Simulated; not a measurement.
CH6OSi: results and run times by method

CH6OSi has 9 atoms, and is taken here as neutral and with spin multiplicity 1. A geometry optimisation at the B3LYP/6-31G* level (61 basis functions) finished in 35 s, on 1 thread of an Arm Neoverse V1. Every run below took under a minute.

Neighbour distances at the start: C–O 1.43 Å, Si–H 1.53 Å, O–H 0.99 Å, C–H 1.09 to 1.10 Å. No bond of normal length joins SiH2 and CH4O, which come within 2.60 Å. Geometry optimisation, run with an electronic-structure code. Settings: 6-31G* (61 functions). B3LYP took 35 s on 1 thread of an Arm Neoverse V1. Result: energy −406.36282 hartree, dipole 4.94 D.

Neighbour distances at the start: C–O 1.42 Å, Si–H 1.53 to 1.54 Å, O–H 0.99 Å, C–H 1.10 to 1.11 Å. No bond of normal length joins SiH2 and CH4O, which come within 2.48 Å. Geometry optimisation, run with an electronic-structure code. Settings: def2-SVP (76 functions). r²SCAN-D4 took 8.4 s on 2 threads of an AMD EPYC 9R45 (Zen 5). Result: energy −406.08387 hartree, dipole 5.08 D.

The B3LYP/6-31G* run was launched with:
    dft run input.yaml --threads 1 --pin off --max-ram 2048MiB --backend cpu --events-out ev --progress --plain --runs-dir out

Each time is the wall time of a single run on a host shared with other jobs, which makes it rough. The times of the program are those of a development build of December 2026. Unless noted, its times include a search for a lower state from other starts. The results hold for the settings shown, and need not be converged.
